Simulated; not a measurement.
# Timings for AlH2SO: PBE, CCSD(T) and more

AlH2SO (SMILES [AlH][O]S) has 5 atoms, and is taken here as neutral and with spin multiplicity 2. A run at the CCSD(T)/def2-TZVPP level (143 basis functions) needed 38 s, on 2 threads of an Arm Neoverse V2.

Neighbour distances: S–O 1.64 Å, Al–O 1.70 Å, S–H 1.35 Å, Al–H 1.61 Å. Single points, computed with an electronic-structure code. Settings: def2-TZVPP (143 functions); unrestricted. Each one ran with 2 threads of an Arm Neoverse V2.

| Method | Energy (hartree) | Correlation energy (hartree) | Wall time | Notes |
| --- | --- | --- | --- | --- |
| PBE-D4 | −716.68619 | – | 2.4 s |  |
| r²SCAN-D4 | −716.97872 | – | 6.0 s |  |
| B3LYP-D4 | −717.11782 | – | 2.8 s |  |
| PBE0-D4 | −716.73603 | – | 3.1 s |  |
| ωB97M-V | −717.00390 | – | 10 s |  |
| CCSD(T) | −716.02725 | −0.51486 | 38 s | 11 frozen orbitals |

No ratio to PBE-D4 is drawn for the higher levels, because of different settings or searches for a lower state.

The CCSD(T) run was launched with `dft run in.yaml --threads 2 --pin off --events-out ev --progress --plain --max-ram 4352MiB`.

Each time is the wall time of a single run on a shared host, where other jobs can slow it. The times of the program are those of a development build of December 2026. Unless noted, its times include a search for a lower state from other starts. Results belong to these settings; their convergence is not shown here.
